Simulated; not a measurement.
# The cost of calculations on CH2OZn

CH2OZn has 5 atoms, and is taken here as neutral and with spin multiplicity 1. A run at the CCSD(T)/def2-TZVPP level (154 basis functions) finished in 21 s, on 2 threads of an Arm Neoverse V2. Every run below took under a minute.

Neighbour distances: C–O 1.20 Å, C–H 1.11 Å. No bond of normal length joins CH2O and Zn, which come within 3.34 Å. Single points, run with an electronic-structure code. Hardware for each run: 2 threads of an Arm Neoverse V2.

| Method | Basis | Energy (hartree) | Correlation energy (hartree) | HOMO–LUMO gap (eV) | Dipole (D) | Wall time | Notes |
| --- | --- | --- | --- | --- | --- | --- | --- |
| LDA | def2-TZVPP (154 functions) | −1890.13823 | – | 2.90 | – | 0.75 s |  |
| BLYP-D4 | def2-TZVPP (154 functions) | −1894.02673 | – | 2.98 | – | 1.4 s |  |
| B97M-V | def2-TZVPP (154 functions) | −1893.56714 | – | 3.24 | – | 6.0 s |  |
| r²SCAN-D4 | def2-TZVPP (154 functions) | −1893.86226 | – | 3.40 | 2.22 | 3.1 s | also forces |
| CAM-B3LYP-D4 | def2-TZVPP (154 functions) | −1894.01545 | – | 7.42 | – | 1.9 s |  |
| HSE06-D4 | def2-TZVPP (154 functions) | −1893.55943 | – | 4.10 | – | 1.9 s |  |
| PBE0-D4 | def2-TZVPP (154 functions) | −1893.56669 | – | 4.90 | – | 1.6 s |  |
| PBE-QIDH | def2-TZVPP (154 functions) | −1893.29363 | – | – | – | 3.1 s | 11 frozen orbitals |
| MP2 | def2-QZVPP (274 functions) | −1892.71831 | −0.94974 | – | – | 8.0 s | 11 frozen orbitals |
| RPA@PBE | def2-TZVPP (154 functions) | −1892.91083 | −1.24247 | – | – | 3.5 s | 11 frozen orbitals |
| CCSD(T) | def2-TZVPP (154 functions) | −1892.60860 | −0.88539 | – | – | 21 s | 11 frozen orbitals |

At the same numerical settings on the same kind of machine, PBE-QIDH/def2-TZVPP took about 2.2 times as long as BLYP-D4/def2-TZVPP, RPA@PBE/def2-TZVPP about 2.5 times and CCSD(T)/def2-TZVPP about 15 times. No ratio to BLYP-D4/def2-TZVPP is drawn for r²SCAN-D4/def2-TZVPP or MP2/def2-QZVPP, since the runs differ in settings.

The CCSD(T)/def2-TZVPP run was launched with `dft run in.yaml --threads 2 --pin off --events-out ev --progress --plain --max-ram 4352MiB`.

Each time is the wall time of a single run on a host shared with other jobs, which makes it rough. The times of the program are those of a development build of December 2026. Unless noted, its times include a search for a lower state from other starts. Results belong to these settings; their convergence is not shown here.
